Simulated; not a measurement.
# C3H9HfO3: results and run times by method

C3H9HfO3 has 16 atoms, and is taken here as neutral and with spin multiplicity 2. A run at the CCSD(T)/def2-SVP level (155 basis functions) needed 59 s, on 8 threads of an AMD EPYC 9R45 (Zen 5). Every run below took under a minute.

Neighbour distances: Hf–O 1.93 Å, C–O 1.38 Å, C–H 1.10 to 1.11 Å. Single points, computed with an electronic-structure code. Settings: unrestricted; core potential. Each run used 8 threads of an AMD EPYC 9R45 (Zen 5).

| Method | Basis | Energy (hartree) | Wall time | Notes |
| --- | --- | --- | --- | --- |
| LDA | def2-TZVPP | −390.85128 | 1.2 s | also forces |
| PBE-D4 | def2-TZVPP | −393.33362 | 1.8 s | also forces |
| B97M-V | def2-TZVPP | −393.64391 | 6.2 s | also forces |
| r²SCAN-D4 | def2-TZVPP | −393.54962 | 3.3 s | also forces |
| B3LYP-D4 | def2-TZVPP | −393.75727 | 3.1 s | also forces |
| PBE0-D4 | def2-TZVPP | −393.31262 | 3.2 s | also forces |
| ωB97M-V | def2-TZVPP | −393.48715 | 6.9 s | also forces |
| PBE-QIDH | def2-TZVPP | −393.17470 | 4.7 s |  |
| MP2 | def2-TZVPP | −392.74880 | 3.5 s |  |
| CCSD(T) | def2-SVP (155 functions) | −392.06983 | 59 s |  |

No ratio to PBE-D4/def2-TZVPP is drawn for the higher levels, because of different settings or searches for a lower state.

The CCSD(T)/def2-SVP run was launched with `dft run input.yaml --threads 8 --pin off --max-ram 18432MiB --backend cpu --events-out ev --progress --plain --runs-dir out`.

Each time is the wall time of a single run on a host shared with other jobs, which makes it rough. The program was a development build of December 2026, and later builds may differ in speed. Unless noted, its times include a search for a lower state from other starts. The results hold for the settings shown, and need not be converged.
